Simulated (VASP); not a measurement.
# The cost of calculations on TiBr3

The system is a crystal of composition TiBr3. A run at the r²SCAN level (8 atoms, 6×6×6 k mesh) finished in 10 min in VASP, with 4 MPI ranks on an Intel Xeon Platinum 8488C (Sapphire Rapids).

Cell: 8 atoms, space group P6_3/mcm, edges of 7.444, 7.444 and 5.982 Å, angles of 90°, 90° and 120°, 35.88 Å³ per atom. Single points with forces and stress, run with VASP 6.6.1. Settings: plane waves to 520 eV with PAW (Br, Ti_sv); a 6×6×6 k mesh; no spin polarisation.
- PBE: 1.8 min with 4 MPI ranks on an Intel Xeon Platinum 8259CL (Cascade Lake); no gap, pressure 0.0 GPa, largest force 0.002 eV/Å
- r²SCAN: 10 min with 4 MPI ranks on an Intel Xeon Platinum 8488C (Sapphire Rapids); no gap, pressure −0.6 GPa, largest force 0.058 eV/Å

No cost ratio is given, since the runs differ in hardware.

The r²SCAN run was launched with `mpirun -np 4 vasp_std > vasp.out`.

Times are wall-clock times, each measured once on a shared host, where other jobs can slow it. Results belong to these settings; their convergence is not shown here.
